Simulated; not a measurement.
# What r²SCAN and PBE0 cost for CH7Ge2NSi

CH7Ge2NSi (SMILES N#C[SiH2][GeH2][GeH3]) has 12 atoms, and is taken here as neutral and with spin multiplicity 3, which need not be its ground state. A run at the PBE0/def2-SVPD level (196 basis functions) finished in 77 s, on 2 threads of an Arm Neoverse V2. Every run below took under five minutes.

Neighbour distances include: Ge–Ge 2.44 Å, Ge–Si 2.40 Å, Si–C 1.86 Å, C–N 1.17 Å. Single point, computed with an electronic-structure code. Settings: def2-SVPD (196 functions); unrestricted. PBE0 took 77 s on 2 threads of an Arm Neoverse V2. Result: energy −4538.91448 hartree.

Another geometry was used too. Neighbour distances include: Ge–Ge 2.38 Å, Ge–Si 2.35 Å, Si–C 1.87 Å, C–N 1.15 Å. Single point, run with an electronic-structure code. Settings: def2-SVP (145 functions); unrestricted; no search from other starts. r²SCAN-D4 took 11 s on 2 threads of an Arm Neoverse V2. Result: energy −4539.56201 hartree.

The PBE0/def2-SVPD run was launched with `dft run input.yaml --threads 2 --pin off --max-ram 5220MiB --events-out events.jsonl --progress --plain --runs-dir runs`.

Times are wall-clock times, each measured once on a host shared with other jobs, which makes it rough. The program was a development build of December 2026, and later builds may differ in speed. Unless noted, its times include a search for a lower state from other starts. The results hold for the settings shown, and need not be converged.
